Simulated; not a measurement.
How long does r²SCAN take for C3H13BNP?

C3H13BNP (SMILES BNC(C)C.P) has 19 atoms, and is taken here as neutral and with spin multiplicity 1. A run at the r²SCAN-D4/def2-SVP level (153 basis functions) needed 2.1 s, on 4 threads of an Arm Neoverse V1.

Neighbour distances include: C–N 1.45 Å, C–C 1.53 Å, B–N 1.37 Å, P–H 1.39 Å. No bond of normal length joins C3H10BN and PH3, which come within 2.52 Å. Single points, computed with an electronic-structure code. Each run used 4 threads of an Arm Neoverse V1.

Method     Basis                     Energy (hartree)  Wall time  Notes
r²SCAN-D4  def2-SVP (153 functions)  −542.69623        2.1 s      no search from other starts
HF         STO-3G (47 functions)     −534.84148        0.18 s

No cost ratio is given, since the runs differ in settings.

The r²SCAN-D4/def2-SVP run was launched with:
    dft run input.yaml --threads 4 --pin off --max-ram 7830MiB --events-out events.jsonl --progress --plain --runs-dir runs

Times are wall-clock times, each measured once on a shared host, where other jobs can slow it. The program was a development build of December 2026, and later builds may differ in speed. Unless noted, its times include a search for a lower state from other starts. Results belong to these settings; their convergence is not shown here.
